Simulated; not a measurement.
# The cost of calculations on Cd6Si6P11F

The system is a supercell of composition Cd6Si6P11F with a charge of +1 per cell. A run at the HSE06 level (24 atoms, 1×1×1 shifted k mesh) needed 9.1 s, on one NVIDIA H100 GPU and 4 threads of an AMD EPYC 7R13 (Zen 3). Every run below took under ten seconds.

Cell: 24 atoms, edges of 6.595, 6.595 and 19.786 Å, angles of 129.3°, 129.3° and 74.5°, 20.91 Å³ per atom. Single point with forces, populations and analysis of states, computed with an electronic-structure code. Settings: plane waves to 420 eV with PAW; a 1×1×1 shifted k mesh; spin-polarised; symmetry off. HSE06 took 9.1 s on one NVIDIA H100 GPU and 4 threads of an AMD EPYC 7R13 (Zen 3). Result: gap 1.26 eV, largest force 0.316 eV/Å, net moment 1.00 μB.

At one k point in this cell, the results of HSE06 may be off.

Starting cell: 24 atoms, edges of 6.595, 6.595 and 19.786 Å, angles of 129.3°, 129.3° and 74.5°, 20.91 Å³ per atom. Its atoms' positions may differ from those above. Relaxation of the atoms, computed with an electronic-structure code. Further output: populations. Settings: plane waves to 420 eV with PAW; a 1×1×1 shifted k mesh; spin-polarised; symmetry off. PBEsol took 9.3 s on one NVIDIA H100 GPU and 4 threads of an AMD EPYC 7R13 (Zen 3). Result: gap 0.42 eV, net moment 1.00 μB.

The HSE06 run was launched with `dft run in.yaml --threads 4 --pin off --max-ram 42750MiB --runs-dir r --events-out ev --progress --plain --backend cuda --devices 0, --max-vram 37GiB`.

Each time is the wall time of a single run on a shared host, where other jobs can slow it. Other jobs may have used the GPU too. The times of the program are those of a development build of December 2026. With spin, its times can include a search for a lower state. Gaps lie between the cell's highest filled and lowest empty level on the k mesh. The 1×1×1 mesh is coarse, and a denser one would cost more. The results hold for the settings shown, and need not be converged.
